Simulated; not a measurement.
# SmSbTe3 at 2 levels of theory: results, times and hardware

The system is a crystal of composition SmSbTe3. A run at the r²SCAN+U level (5 atoms, 5×5×5 k mesh) needed 49 s, on 8 threads of an Arm Neoverse V2. Every run below took under a minute.

Cell: 5 atoms, space group R3m, edges of 10.838 Å, angles of 23.4°, 35.39 Å³ per atom. Single points with forces, stress and populations, computed with an electronic-structure code. Settings: a 5×5×5 k mesh.

| Method | Basis | Gap (eV) | Pressure (GPa) | Largest force (eV/Å) | Net moment (μB) | Wall time | Hardware | Notes |
| --- | --- | --- | --- | --- | --- | --- | --- | --- |
| PBE+U | PAW, 420 eV | none | 0.6 | 0.731 | – | 11 s | 4 threads, Intel Xeon 6975P-C (Granite Rapids) | U = 6 eV on Sm; no spin polarisation |
| r²SCAN+U | PAW, 500 eV | none | 0.4 | – | 5.14 | 49 s | 8 threads, Arm Neoverse V2 | U = 4 eV on Sm; spin-polarised |

No ratio is drawn from the two times, since the runs differ in hardware and settings. The forces show that the atoms are well away from equilibrium.

The r²SCAN+U run was launched with `dft run input.yaml --threads 8 --pin off --max-ram 12288MiB --backend cpu --events-out ev --progress --plain --runs-dir out`.

Each time is the wall time of a single run on a host shared with other jobs, which makes it rough. The program was a development build of December 2026, and later builds may differ in speed. Some runs may not have reached the lowest state. Results belong to these settings; their convergence is not shown here.
